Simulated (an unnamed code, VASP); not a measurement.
# What PBE and r²SCAN cost for Li3ZnCPO7

The system is a periodic cell of composition Li3ZnCPO7. A run at the r²SCAN level (26 atoms, 4×3×3 k mesh) took 2.8 min in the unnamed code, on 1 thread of an Arm Neoverse V1.

Cell: 26 atoms, space group P2_1, edges of 5.118, 6.499 and 8.383 Å, angles of 90°, 91.8° and 90°, 10.72 Å³ per atom. Single points with forces, stress, populations and field gradients, run with the unnamed code. Settings: a 4×3×3 k mesh; no spin polarisation. Each one ran with 1 thread of an Arm Neoverse V1.

| Method | Basis | Gap (eV) | Pressure (GPa) | Largest force (eV/Å) | Wall time |
| --- | --- | --- | --- | --- | --- |
| PBE | PAW, 420 eV | 4.41 | −1.1 | 0.375 | 89 s |
| r²SCAN | PAW, 500 eV | 5.00 | −5.9 | 0.821 | 2.8 min |

No ratio is drawn from the two times, since the runs differ in settings.

The cell is the same as above. Single point with forces, stress and field gradients, run with VASP 6.6.1. Settings: plane waves to 520 eV with PAW (C, Li_sv, O, P, Zn); a 4×3×3 k mesh; no spin polarisation. r²SCAN result: gap 5.02 eV, largest force 0.572 eV/Å.

The forces show that the atoms are well away from equilibrium.

The r²SCAN (unnamed code) run was launched with `dft run input.yaml --threads 1 --pin off --max-ram 2560MiB --backend cpu --events-out ev --progress --plain --runs-dir out`.

Each time is the wall time of a single run on a host shared with other jobs, which makes it rough. The unnamed code was a development build of December 2026, and later builds may differ in speed. Gaps are read on the k mesh, which can miss the band edges. Results belong to these settings; their convergence is not shown here.
